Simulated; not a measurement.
# What LDA and CCSD(T) cost for C2H3AlClF

C2H3AlClF (SMILES C=[C](Cl)[AlH][F]) has 8 atoms, and is taken here as neutral and with spin multiplicity 1. A run at the CCSD(T)/def2-TZVPP level (219 basis functions) finished in 2.5 min, on 2 threads of an Arm Neoverse V1. Every run below took under five minutes.

Neighbour distances include: C–Cl 1.74 Å, Al–F 1.64 Å, Al–C 1.94 Å, C–C 1.33 Å. Single points, computed with an electronic-structure code. Each run used 2 threads of an Arm Neoverse V1.

| Method | Basis | Energy (hartree) | Correlation energy (hartree) | HOMO–LUMO gap (eV) | Dipole (D) | Wall time | Notes |
| --- | --- | --- | --- | --- | --- | --- | --- |
| LDA | def2-TZVPP (219 functions) | −876.73407 | – | 4.06 | – | 1.9 s |  |
| BLYP-D4 | def2-TZVPP (219 functions) | −880.61479 | – | 4.08 | – | 3.5 s |  |
| B97M-V | def2-TZVPP (219 functions) | −880.42926 | – | 4.54 | – | 15 s |  |
| r²SCAN-D4 | def2-TZVPP (219 functions) | −880.49313 | – | 4.56 | 2.39 | 8.0 s | also forces |
| BHLYP-D4 | def2-TZVPP (219 functions) | −880.56411 | – | 7.96 | – | 4.6 s |  |
| HSE06-D4 | def2-TZVPP (219 functions) | −880.16055 | – | 5.35 | – | 5.0 s |  |
| PBE0-D4 | def2-TZVPP (219 functions) | −880.18316 | – | 6.12 | – | 4.6 s |  |
| B2PLYP | def2-TZVPP (219 functions) | −880.27171 | – | – | – | 8.5 s | 13 frozen orbitals |
| MP2 | def2-QZVPP (401 functions) | −879.42060 | −0.90314 | – | – | 33 s | 13 frozen orbitals |
| RPA@PBE | def2-TZVPP (219 functions) | −879.77223 | −1.34207 | – | – | 8.5 s | 13 frozen orbitals |
| CCSD(T) | def2-TZVPP (219 functions) | −879.39279 | −0.90375 | – | – | 2.5 min | 13 frozen orbitals |

On like hardware and at like settings, B2PLYP/def2-TZVPP took about 4.6 times as long as LDA/def2-TZVPP, RPA@PBE/def2-TZVPP about 4.6 times and CCSD(T)/def2-TZVPP about 80 times. No ratio to LDA/def2-TZVPP is drawn for r²SCAN-D4/def2-TZVPP or MP2/def2-QZVPP, since the runs differ in settings.

The CCSD(T)/def2-TZVPP run was launched with `dft run in.yaml --threads 2 --pin off --events-out ev --progress --plain --max-ram 4352MiB`.

Each time is the wall time of a single run on a shared host, where other jobs can slow it. The times of the program are those of a development build of December 2026. Unless noted, its times include a search for a lower state from other starts. Results belong to these settings; their convergence is not shown here.
